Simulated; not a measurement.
# How long does r²SCAN take for Ti12C8O6?

The system is a sheet of composition Ti12C8O6. A run at the r²SCAN level (26 atoms, 7×7×1 k mesh) finished in 41 s, on 8 threads of an Intel Xeon 6975P-C (Granite Rapids). Every run below took under a minute.

Cell: 26 atoms, edges of 6.093, 6.093 and 37.040 Å, angles of 90°, 90° and 120°. Single points, computed with an electronic-structure code. Settings: a 7×7×1 k mesh; no spin polarisation. Each run used 8 threads of an Intel Xeon 6975P-C (Granite Rapids).

| Method | Basis | Gap (eV) | Wall time |
| --- | --- | --- | --- |
| PBE | PAW, 420 eV | none | 19 s |
| r²SCAN | PAW, 500 eV | none | 41 s |

No cost ratio is given, since the runs differ in settings.

The r²SCAN run was launched with `dft run input.yaml --threads 8 --pin off --max-ram 24576MiB --backend cpu --events-out ev --progress --plain --runs-dir out`.

Times are wall-clock times, each measured once on a shared host, where other jobs can slow it. The program was a development build of December 2026, and later builds may differ in speed. The results hold for the settings shown, and need not be converged.
